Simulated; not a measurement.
# Timings for C3H3FO: LDA, CCSD(T) and more

C3H3FO (SMILES FC1=COC1) has 8 atoms, and is taken here as neutral and with spin multiplicity 1. A run at the CCSD(T)/def2-TZVPP level (197 basis functions) took 77 s, on 2 threads of an Arm Neoverse V2. Every run below took under five minutes.

Neighbour distances: C–F 1.32 Å, C–O 1.40 to 1.46 Å, C–C 1.33 to 1.49 Å, C–H 1.08 to 1.09 Å. Single points, run with an electronic-structure code. Hardware for each run: 2 threads of an Arm Neoverse V2.

| Method | Basis | Energy (hartree) | Correlation energy (hartree) | HOMO–LUMO gap (eV) | Dipole (D) | Wall time | Notes |
| --- | --- | --- | --- | --- | --- | --- | --- |
| LDA | def2-TZVPP (197 functions) | −288.98996 | – | 4.77 | – | 1.1 s |  |
| revPBE-D4 | def2-TZVPP (197 functions) | −291.15011 | – | 4.80 | – | 1.9 s |  |
| B97M-V | def2-TZVPP (197 functions) | −291.16096 | – | 5.34 | – | 8.5 s |  |
| r²SCAN-D4 | def2-TZVPP (197 functions) | −291.07061 | – | 5.25 | 0.47 | 4.2 s | also forces |
| HSE06-D4 | def2-TZVPP (197 functions) | −290.89457 | – | 6.33 | – | 2.4 s |  |
| LC-ωPBE | def2-TZVPP (197 functions) | −291.03778 | – | 12.18 | – | 2.1 s |  |
| PBE0-D4 | def2-TZVPP (197 functions) | −290.90844 | – | 7.12 | – | 2.2 s |  |
| B2PLYP | def2-TZVPP (197 functions) | −291.01147 | – | – | – | 4.2 s | 5 frozen orbitals |
| MP2 | def2-QZVPP (375 functions) | −290.71122 | −1.02817 | – | – | 16 s | 5 frozen orbitals |
| RPA@PBE | def2-TZVPP (197 functions) | −291.09229 | −1.48008 | – | – | 4.2 s | 5 frozen orbitals |
| CCSD(T) | def2-TZVPP (197 functions) | −290.68279 | −1.01255 | – | – | 77 s | 5 frozen orbitals |

At the same numerical settings on the same kind of machine, B2PLYP/def2-TZVPP took about 4.0 times as long as LDA/def2-TZVPP, RPA@PBE/def2-TZVPP about 4.0 times and CCSD(T)/def2-TZVPP about 73 times. No ratio to LDA/def2-TZVPP is drawn for r²SCAN-D4/def2-TZVPP or MP2/def2-QZVPP, since the runs differ in settings.

The CCSD(T)/def2-TZVPP run was launched with `dft run in.yaml --threads 2 --pin off --events-out ev --progress --plain --max-ram 4352MiB`.

Each time is the wall time of a single run on a host shared with other jobs, which makes it rough. The times of the program are those of a development build of December 2026. Unless noted, its times include a search for a lower state from other starts. Results belong to these settings; their convergence is not shown here.
